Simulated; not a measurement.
Si3H10O2 at 2 levels of theory: results, times and hardware

Si3H10O2 has 15 atoms, and is taken here as neutral and with spin multiplicity 1. A geometry optimisation at the BHLYP/def2-SVP level (132 basis functions) took 1.7 min, on 4 threads of an Intel Xeon Platinum 8259CL (Cascade Lake). Every run below took under five minutes.

Neighbour distances at the start: Si–Si 2.34 Å, Si–O 1.66 Å, Si–H 1.47 to 1.48 Å, O–H 0.95 to 0.96 Å. No bond of normal length joins Si2H6O2 and SiH4, which come within 1.88 Å. Geometry optimisation, run with an electronic-structure code. Settings: def2-SVP (132 functions). BHLYP took 1.7 min on 4 threads of an Intel Xeon Platinum 8259CL (Cascade Lake). Result: energy −1024.52130 hartree, dipole 3.09 D.

Neighbour distances at the start: Si–Si 2.34 Å, Si–O 1.67 Å, Si–H 1.47 to 1.49 Å, O–H 0.96 to 0.97 Å. No bond of normal length joins Si2H6O2 and SiH4, which come within 1.75 Å. Geometry optimisation, computed with an electronic-structure code. Settings: 6-31G* (107 functions). r²SCANh-D4 took 16 s on 4 threads of an Intel Xeon 6975P-C (Granite Rapids). Result: energy −1024.75964 hartree, dipole 1.08 D.

The BHLYP/def2-SVP run was launched with:
    dft run input.yaml --threads 4 --pin off --max-ram 5120MiB --backend cpu --events-out ev --progress --plain --runs-dir out

Each time is the wall time of a single run on a host shared with other jobs, which makes it rough. The times of the program are those of a development build of December 2026. Unless noted, its times include a search for a lower state from other starts. The results hold for the settings shown, and need not be converged.
